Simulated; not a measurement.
# SiNH3OCl: results and run times by method

SiNH3OCl (SMILES N[SiH]([O])Cl) has 7 atoms, and is taken here as neutral and with spin multiplicity 2. A run at the CCSD(T)/def2-TZVPP level (188 basis functions) took 2.9 min, on 4 threads of an Arm Neoverse V1. Every run below took under five minutes.

Neighbour distances include: Si–Cl 2.04 Å, Si–O 1.63 Å, Si–N 1.72 Å, Si–H 1.47 Å. Single points, computed with an electronic-structure code. Settings: unrestricted. Each one ran with 4 threads of an Arm Neoverse V1.

| Method | Basis | Energy (hartree) | Correlation energy (hartree) | Dipole (D) | Wall time | Notes |
| --- | --- | --- | --- | --- | --- | --- |
| BLYP-D4 | def2-TZVPP (188 functions) | −881.59436 | – | – | 3.8 s |  |
| revPBE-D4 | def2-TZVPP (188 functions) | −881.44004 | – | – | 3.6 s |  |
| B97M-V | def2-TZVPP (188 functions) | −881.38683 | – | – | 12 s |  |
| r²SCAN-D4 | def2-TZVPP (188 functions) | −881.49372 | – | 3.00 | 8.0 s | also forces |
| HSE06-D4 | def2-TZVPP (188 functions) | −881.17528 | – | – | 5.5 s |  |
| PBE0-D4 | def2-TZVPP (188 functions) | −881.19572 | – | – | 6.5 s |  |
| r²SCANh-D4 | def2-TZVPP (188 functions) | −881.48141 | – | – | 10 s |  |
| PBE-QIDH | def2-TZVPP (188 functions) | −881.00083 | – | – | 12 s | 12 frozen orbitals |
| MP2 | def2-QZVPP (344 functions) | −880.45315 | −0.76694 | – | 39 s | 12 frozen orbitals |
| RPA@PBE | def2-TZVPP (188 functions) | −880.78260 | −1.21082 | – | 6.5 s | 12 frozen orbitals |
| CCSD(T) | def2-TZVPP (188 functions) | −880.43673 | −0.77911 | – | 2.9 min | 12 frozen orbitals |

No ratio to BLYP-D4/def2-TZVPP is drawn for the higher levels, because of different settings or searches for a lower state.

The CCSD(T)/def2-TZVPP run was launched with `dft run in.yaml --threads 4 --pin off --events-out ev --progress --plain --max-ram 10444MiB`.

Times are wall-clock times, each measured once on a shared host, where other jobs can slow it. The times of the program are those of a development build of December 2026. Unless noted, its times include a search for a lower state from other starts. The results hold for the settings shown, and need not be converged.
